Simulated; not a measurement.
How long does r²SCAN take for CH3AlMgN?

CH3AlMgN has 7 atoms, and is taken here as neutral and with spin multiplicity 2. A run at the r²SCAN-D4/def2-SVP level (79 basis functions) took 12 s, on 1 thread of an Arm Neoverse N1. Every run below took under a minute.

Neighbour distances include: Mg–Al 2.50 Å, Al–C 2.08 Å, Mg–N 2.23 Å, C–N 1.23 Å. Single points, computed with an electronic-structure code. Settings: unrestricted. Hardware for each run: 1 thread of an Arm Neoverse N1.

Method     Basis                    Energy (hartree)  Wall time  Notes
r²SCAN-D4  def2-SVP (79 functions)  −536.75632        12 s       no search from other starts
HF         STO-3G (31 functions)    −528.90876        1.4 s

No ratio is drawn from the two times, since the runs differ in settings. ⟨S²⟩ of the unrestricted determinant reaches 1.10, against 0.75 for a pure spin state.

The r²SCAN-D4/def2-SVP run was launched with:
    dft run input.yaml --threads 1 --pin off --max-ram 2610MiB --events-out events.jsonl --progress --plain --runs-dir runs

Each time is the wall time of a single run on a host shared with other jobs, which makes it rough. The program was a development build of December 2026, and later builds may differ in speed. Unless noted, its times include a search for a lower state from other starts. Results belong to these settings; their convergence is not shown here.
